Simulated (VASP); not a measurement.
# The cost of calculations on Li6UO6

The system is a crystal of composition Li6UO6. A run at the r²SCAN level (13 atoms, 4×4×4 k mesh) needed 12 min in VASP, with 1 MPI rank on an Intel Xeon Platinum 8488C (Sapphire Rapids).

Cell: 13 atoms, space group R-3m, edges of 5.402 Å, angles of 101°, 11.35 Å³ per atom. Single points with forces and stress, run with VASP 6.6.1. Settings: a 4×4×4 k mesh; no spin polarisation.

| Method | Basis | Gap (eV) | Pressure (GPa) | Largest force (eV/Å) | Wall time | Hardware | Notes |
| --- | --- | --- | --- | --- | --- | --- | --- |
| PBE | PAW (Li_sv, O, U), 750 eV | 2.19 | 2.5 | 0.004 | 96 s | 1 MPI rank, Intel Xeon 6975P-C (Granite Rapids) |  |
| r²SCAN | PAW (Li_sv, O, U), 800 eV | 2.38 | −0.4 | 0.153 | 12 min | 1 MPI rank, Intel Xeon Platinum 8488C (Sapphire Rapids) | also field gradients |

No cost ratio is given, since the runs differ in hardware and settings. The time of r²SCAN includes a first step with PBE, which took 2.8 min.

Each step of the r²SCAN run was launched with `mpirun -np 1 vasp_std > vasp.out`.

Times are wall-clock times, each measured once on a host shared with other jobs, which makes it rough. Gaps are read on the k mesh, which can miss the band edges. Results belong to these settings; their convergence is not shown here.
